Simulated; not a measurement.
The cost of calculations on C7H8

C7H8 (SMILES Cc1ccccc1) has 15 atoms, and is taken here as neutral and with spin multiplicity 1. A run at the CCSD(T)/def2-TZVPP level (329 basis functions) took 13 s, on one NVIDIA H100 GPU and 2 threads of an AMD EPYC 7R13 (Zen 3). Every run below took under five minutes.

Neighbour distances: C–C 1.39 to 1.50 Å, C–H 1.08 to 1.09 Å. Single points, computed with an electronic-structure code. Hardware for each run: one NVIDIA H100 GPU and 2 threads of an AMD EPYC 7R13 (Zen 3).

Method        Basis                       Energy (hartree)  Correlation energy (hartree)  HOMO–LUMO gap (eV)  Dipole (D)  Wall time  Notes
LDA           def2-TZVPP (329 functions)  −269.13223        –                             4.86                –           12 s
BLYP-D4       def2-TZVPP (329 functions)  −271.56377        –                             4.89                –           9.0 s
B97M-V        def2-TZVPP (329 functions)  −271.68048        –                             5.29                –           12 s
r²SCAN-D4     def2-TZVPP (329 functions)  −271.50208        –                             5.27                0.42        9.5 s      also forces
CAM-B3LYP-D4  def2-TZVPP (329 functions)  −271.51540        –                             9.08                –           6.5 s
HSE06-D4      def2-TZVPP (329 functions)  −271.32487        –                             6.03                –           5.5 s
PBE0-D4       def2-TZVPP (329 functions)  −271.34175        –                             6.80                –           7.5 s
PBE-QIDH      def2-TZVPP (329 functions)  −271.28575        –                             –                   –           7.5 s      7 frozen orbitals
MP2           def2-QZVPP (639 functions)  −271.04266        −1.19387                      –                   –           13 s       7 frozen orbitals
RPA@PBE       def2-TZVPP (329 functions)  −271.58408        −1.80475                      –                   –           6.5 s      7 frozen orbitals
CCSD(T)       def2-TZVPP (329 functions)  −271.05352        −1.21622                      –                   –           13 s       7 frozen orbitals

No ratio to LDA/def2-TZVPP is drawn for the higher levels, because of different settings or a GPU on a shared host.

Neighbour distances at the start: C–C 1.40 to 1.51 Å, C–H 1.10 to 1.11 Å. Geometry optimisations, computed with an electronic-structure code.

Method     Basis                      Energy (hartree)  Dipole (D)  Wall time  Hardware
PBE-D4     def2-SVP (138 functions)   −271.02026        0.43        9.3 s      4 threads, Arm Neoverse V1
r²SCAN-D4  def2-TZVP (265 functions)  −271.49881        0.41        58 s       4 threads, Intel Xeon at 2.5 GHz (Skylake/Cascade Lake)
B3LYP-D4   def2-TZVP (265 functions)  −271.69114        0.37        79 s       4 threads, Intel Xeon at 2.5 GHz (Skylake/Cascade Lake)

No ratio to PBE-D4/def2-SVP is drawn for r²SCAN-D4/def2-TZVP or B3LYP-D4/def2-TZVP, since the runs differ in hardware and settings.

The CCSD(T)/def2-TZVPP run was launched with:
    dft run in.yaml --threads 2 --pin off --events-out ev --progress --plain --max-ram 32768MiB --backend cuda --devices 0, --max-vram 18GiB

Each time is the wall time of a single run on a host shared with other jobs, which makes it rough. Other jobs may have used the GPU too. The program was a development build of December 2026, and later builds may differ in speed. Unless noted, its times include a search for a lower state from other starts. Results belong to these settings; their convergence is not shown here.
